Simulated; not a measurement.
# What PBE and CCSD(T) cost for C2H4FN

C2H4FN has 8 atoms, and is taken here with a charge of +1 and with spin multiplicity 2. A run at the CCSD(T)/def2-SVPD level (115 basis functions) needed 4.2 min, on 1 thread of an Arm Neoverse V2.

Neighbour distances include: C–F 1.34 Å, C–N 1.25 Å, C–C 1.49 Å, N–H 1.02 Å. Single points, computed with an electronic-structure code. Settings: unrestricted. Each run used 1 thread of an Arm Neoverse V2.

| Method | Basis | Energy (hartree) | Correlation energy (hartree) | Wall time | Notes |
| --- | --- | --- | --- | --- | --- |
| PBE | def2-SVPD (115 functions) | −232.38898 | – | 17 s |  |
| SVWN5 | def2-SVPD (115 functions) | −230.83931 | – | 9.6 s |  |
| HF | def2-SVPD (115 functions) | −231.41911 | – | 10 s |  |
| B3LYP | 6-31G* (68 functions) | −232.80362 | – | 13 s |  |
| MP2 | def2-SVPD (115 functions) | −232.01390 | −0.59479 | 11 s | 4 frozen orbitals |
| CCSD(T) | def2-SVPD (115 functions) | −232.07421 | −0.65510 | 4.2 min | 4 frozen orbitals |

No ratio to PBE/def2-SVPD is drawn for B3LYP/6-31G*, MP2/def2-SVPD or CCSD(T)/def2-SVPD, because of different settings or searches for a lower state. MP2/def2-SVPD gives 91 % of the correlation energy of CCSD(T)/def2-SVPD.

Neighbour distances include: C–F 1.34 Å, C–N 1.25 Å, C–C 1.49 Å, N–H 1.02 Å. Single points, computed with an electronic-structure code. Settings: def2-TZVPP (180 functions); unrestricted. Each run used 2 threads of an Arm Neoverse V1.

| Method | Energy (hartree) | Wall time | Notes |
| --- | --- | --- | --- |
| PBE-D4 | −232.65025 | 7.5 s |  |
| r²SCAN-D4 | −232.79198 | 19 s |  |
| B2PLYP | −232.73412 | 12 s | 4 frozen orbitals |

No ratio to PBE-D4 is drawn for r²SCAN-D4 or B2PLYP, because of searches for a lower state.

The CCSD(T)/def2-SVPD run was launched with `dft run input.yaml --threads 1 --pin off --max-ram 2610MiB --events-out events.jsonl --progress --plain --runs-dir runs`.

Each time is the wall time of a single run on a host shared with other jobs, which makes it rough. The program was a development build of December 2026, and later builds may differ in speed. Unless noted, its times include a search for a lower state from other starts. Results belong to these settings; their convergence is not shown here.
